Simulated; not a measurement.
# CH3OSi at 6 levels of theory: results, times and hardware

CH3OSi has 6 atoms, and is taken here with a charge of +1 and with spin multiplicity 1. A run at the CCSD(T)/def2-TZVPP level (146 basis functions) finished in 10 s, on 2 threads of an Arm Neoverse V2.

Neighbour distances: Si–C 1.79 Å, C–O 1.22 Å, O–H 1.01 Å, H–H 0.76 Å. No bond of normal length joins CHOSi and H2, which come within 1.63 Å. Single points, run with an electronic-structure code. Settings: def2-TZVPP (146 functions). Each run used 2 threads of an Arm Neoverse V2.

| Method | Energy (hartree) | Correlation energy (hartree) | HOMO–LUMO gap (eV) | Wall time | Notes |
| --- | --- | --- | --- | --- | --- |
| PBE-D4 | −403.94484 | – | – | 1.4 s |  |
| r²SCAN-D4 | −404.12121 | – | – | 2.4 s |  |
| B3LYP-D4 | −404.24845 | – | – | 1.4 s |  |
| PBE0-D4 | −403.96194 | – | 2.21 | 1.5 s |  |
| ωB97M-V | −404.16052 | – | – | 10 s |  |
| CCSD(T) | −403.55775 | −0.53613 | – | 10 s | 7 frozen orbitals |

At the same numerical settings on the same kind of machine, r²SCAN-D4 took about 1.7 times as long as PBE-D4, ωB97M-V about 7.4 times and CCSD(T) about 7.4 times.

The CCSD(T) run was launched with `dft run in.yaml --threads 2 --pin off --events-out ev --progress --plain --max-ram 4352MiB`.

Times are wall-clock times, each measured once on a host shared with other jobs, which makes it rough. The program was a development build of December 2026, and later builds may differ in speed. Unless noted, its times include a search for a lower state from other starts. The results hold for the settings shown, and need not be converged.
